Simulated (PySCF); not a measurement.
# Timings for C2H4Ga: ωB97X and PBE0

C2H4Ga (SMILES C=[C][GaH2]) has 7 atoms, and is taken here as neutral and with spin multiplicity 2. A run at the PBE0-D3(BJ)/cc-pVTZ level (159 basis functions) took 21 s in PySCF, on 1 thread of an Intel Xeon at 2.5 GHz. Every run below took under a minute.

Neighbour distances: Ga–C 1.91 Å, C–C 1.31 Å, Ga–H 1.56 Å, C–H 1.10 Å. Single points, computed with PySCF 2.14.0 (with in-house routines). Settings: unrestricted; density fitting. Hardware for each run: 1 thread of an Intel Xeon at 2.5 GHz.

| Method | Basis | Energy (hartree) | Dipole (D) | Wall time |
| --- | --- | --- | --- | --- |
| PBE0-D3(BJ) | cc-pVTZ (159 functions) | −2003.07269 | 0.74 | 21 s |
| ωB97X-D3(BJ) | def2-TZVPD (164 functions) | −2003.39076 | 0.61 | 43 s |

No ratio is drawn from the two times, since the runs differ in settings.

Times are wall-clock times, each measured once on a shared host, where other jobs can slow it. Results belong to these settings; their convergence is not shown here.
